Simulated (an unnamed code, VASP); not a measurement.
How long does HSE06 take for LiAl16O24?

The system is a supercell of composition LiAl16O24 with a charge of +1 per cell. A run at the HSE06 level (41 atoms, 1×1×1 shifted k mesh) needed 9.0 s in the unnamed code, on 8 threads of an Intel Xeon 6975P-C (Granite Rapids).

Cell: 41 atoms, edges of 5.181, 10.361 and 10.361 Å, angles of 55.3°, 8.54 Å³ per atom. Single points with forces, computed with the unnamed code. Settings: no spin polarisation. Hardware for each run: 8 threads of an Intel Xeon 6975P-C (Granite Rapids).

Method  Basis                         k mesh         Gap (eV)  Largest force (eV/Å)  Wall time
LDA     PAW (an earlier set), 420 eV  1×1×1 shifted  6.69      0.129                 1.1 s
PBE     PAW (an earlier set), 420 eV  2×2×2 shifted  6.77      0.014                 2.5 s
r²SCAN  PAW (an earlier set), 500 eV  1×1×1 shifted  7.66      0.080                 2.0 s
HSE06   PAW (an earlier set), 420 eV  1×1×1 shifted  8.70      0.113                 9.0 s

On like hardware and at like settings, HSE06 took about 8.1 times as long as LDA. No ratio to LDA is drawn for r²SCAN, since the runs differ in settings. From LDA to HSE06 the gap goes from 6.69 to 8.70 eV.

The cell is the same as above. Single points with forces and stress, computed with VASP 6.6.1. Settings: a 1×1×1 shifted k mesh; no spin polarisation.

Method  Basis                       Largest force (eV/Å)  Hardware                                                 Notes
PBE     PAW (Al, Li_sv, O), 520 eV  0.015                 1 MPI rank, Intel Xeon Platinum 8488C (Sapphire Rapids)
r²SCAN  PAW (Al, Li_sv, O), 520 eV  0.081                 1 MPI rank, Intel Xeon Platinum 8488C (Sapphire Rapids)
HSE06   PAW (Al, Li_sv, O), 650 eV  0.099                 1 MPI rank, Intel Xeon Platinum 8259CL (Cascade Lake)    PRECFOCK = Fast; symmetry off; also fields on a grid

The HSE06 (unnamed code) run was launched with:
    dft run input.yaml --threads 8 --pin off --max-ram 18841MiB --backend cpu --events-out ev --progress --plain --runs-dir out

Times are wall-clock times, each measured once on a host shared with other jobs, which makes it rough. The unnamed code was a development build of December 2026, and later builds may differ in speed. Gaps lie between the cell's highest filled and lowest empty level on the k mesh. The 1×1×1 and 2×2×2 meshes are coarse, and a denser one would cost more. Results belong to these settings; their convergence is not shown here.
